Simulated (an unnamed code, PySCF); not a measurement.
C6H8F2: results and run times by method

C6H8F2 (SMILES FC1C=CCC(F)C1) has 16 atoms, and is taken here as neutral and with spin multiplicity 1. A run at the CCSD(T)/def2-SVP level (152 basis functions) finished in 56 s in the unnamed code, on 4 threads of an Arm Neoverse V1.

Neighbour distances: C–F 1.38 Å, C–C 1.34 to 1.52 Å, C–H 1.09 to 1.11 Å. NMR calculations, computed with PySCF 2.14.0 (with in-house routines). Settings: pcSseg-1 (176 functions); density fitting. Each run used 1 thread of an Intel Xeon at 2.5 GHz.

Method   Mean C shielding (ppm)  Mean H shielding (ppm)  HOMO–LUMO gap (eV)  Notes
BP86     91.3                    27.43                   5.32
ωB97X-D  97.5                    27.51                   11.19               continuum solvent, chloroform; also field gradients

Another geometry was used too. Neighbour distances: C–F 1.39 to 1.40 Å, C–C 1.34 to 1.53 Å, C–H 1.09 to 1.11 Å. Single points, computed with the unnamed code. Each one ran with 4 threads of an Arm Neoverse V1.

Method   Basis                       Energy (hartree)  Correlation energy (hartree)  Wall time  Notes
MP2      def2-TZVPP (360 functions)  −432.38115        −1.47900                      12 s       8 frozen orbitals
CCSD(T)  def2-SVP (152 functions)    −431.67384        −1.27555                      56 s       8 frozen orbitals

No ratio is drawn from the two times, since the runs differ in settings.

Another geometry was used too. Neighbour distances: C–F 1.38 to 1.39 Å, C–C 1.32 to 1.52 Å, C–H 1.08 to 1.10 Å. Single point, computed with the unnamed code. Settings: def2-SVP (152 functions); no search from other starts. r²SCAN-D4 took 2.1 s on 4 threads of an Arm Neoverse V1. Result: energy −432.57197 hartree.

The CCSD(T)/def2-SVP run was launched with:
    dft run input.yaml --threads 4 --pin off --max-ram 7830MiB --events-out events.jsonl --progress --plain --runs-dir runs

Times are wall-clock times, each measured once on a host shared with other jobs, which makes it rough. The times of the unnamed code are those of a development build of December 2026. Unless noted, its times include a search for a lower state from other starts. The results hold for the settings shown, and need not be converged.
